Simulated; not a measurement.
# The cost of calculations on ZnAl31O47

The system is a supercell of composition ZnAl31O47 with a charge of +1 per cell. A run at the HSE06 level (79 atoms, 1×1×1 k mesh) needed 14 s, on one NVIDIA H100 GPU and 4 threads of an AMD EPYC 7R13 (Zen 3). Every run below took under a minute.

Cell: 79 atoms, edges of 10.361 Å, angles of 55.3°, 8.87 Å³ per atom. Single points with forces, computed with an electronic-structure code. Settings: no spin polarisation. Hardware for each run: one NVIDIA H100 GPU and 4 threads of an AMD EPYC 7R13 (Zen 3).

| Method | Basis | k mesh | Gap (eV) | Largest force (eV/Å) | Wall time |
| --- | --- | --- | --- | --- | --- |
| PBE | PAW (an earlier set), 420 eV | 1×1×1 shifted | 3.46 | 0.029 | 6.8 s |
| r²SCAN | PAW (an earlier set), 500 eV | 1×1×1 | 3.81 | 0.217 | 8.7 s |
| HSE06 | PAW (an earlier set), 420 eV | 1×1×1 | 5.01 | 0.406 | 14 s |

No ratio to PBE is drawn for r²SCAN or HSE06, since the runs differ in settings.

Each time is the wall time of a single run on a shared host, where other jobs can slow it. Other jobs may have used the GPU too. The program was a development build of December 2026, and later builds may differ in speed. Gaps lie between the cell's highest filled and lowest empty level on the k mesh. The 1×1×1 mesh is coarse, and a denser one would cost more. Results belong to these settings; their convergence is not shown here.
